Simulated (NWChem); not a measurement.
# How long does PBE0 take for C4H3N?

C4H3N (SMILES C#CC1=NC1) has 8 atoms, and is taken here as neutral and with spin multiplicity 1. A run at the PBE0/def2-SVP level (85 basis functions) needed 25 s in NWChem, on 1 thread of an Intel Xeon 6975P-C (Granite Rapids). Every run below took under a minute.

Neighbour distances: C–N 1.26 to 1.49 Å, C–C 1.20 to 1.46 Å, C–H 1.05 to 1.08 Å. Single points with forces, computed with NWChem 7.3.0. Settings: def2-SVP (85 functions). Each one ran with 1 thread of an Intel Xeon 6975P-C (Granite Rapids).

| Method | Energy (hartree) | HOMO–LUMO gap (eV) | Dipole (D) | Wall time |
| --- | --- | --- | --- | --- |
| HF | −207.35111 | 12.75 | 2.91 | 9.3 s |
| PBE0 | −208.42093 | – | 2.53 | 25 s |

No ratio is drawn from the two times, since the runs differ in settings.

The PBE0 run was launched with `nwchem calc.nw > calc.out`.

Times are wall-clock times, each measured once on a host shared with other jobs, which makes it rough. The results hold for the settings shown, and need not be converged.
